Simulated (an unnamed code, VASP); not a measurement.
# Zn10Se4S6: results and run times by method

The system is an interface cell of composition Zn10Se4S6. A run at the HSE06+SOC level (20 atoms, 4×4×1 k mesh) took 99 s in the unnamed code, on one NVIDIA GB300 GPU and 8 threads of an Arm Neoverse V2.

Cell: 20 atoms, edges of 3.983, 3.983 and 26.279 Å, angles of 90°. Single point with forces, populations and analysis of states, computed with the unnamed code. Settings: plane waves to 420 eV with PAW; a 4×4×1 k mesh; noncollinear spin. HSE06+SOC took 99 s on one NVIDIA GB300 GPU and 8 threads of an Arm Neoverse V2. Result: gap 2.66 eV, largest force 0.018 eV/Å.

The cell is the same as above. Single point with forces, stress and fields on a grid, run with VASP 6.6.1. Settings: plane waves to 400 eV with PAW (S, Se, Zn); a 6×6×1 k mesh; no spin polarisation; PBEsol. Result: gap 1.50 eV, largest force 0.010 eV/Å.

The HSE06+SOC run was launched with `dft run in.yaml --threads 8 --pin off --max-ram 118750MiB --runs-dir r --events-out ev --progress --plain --backend cuda --devices 0,`.

Times are wall-clock times, each measured once on a shared host, where other jobs can slow it. Other jobs may have used the GPU too. The times of the unnamed code are those of a development build of December 2026. With spin, its times can include a search for a lower state. Gaps lie between the cell's highest filled and lowest empty level on the k mesh. Results belong to these settings; their convergence is not shown here.
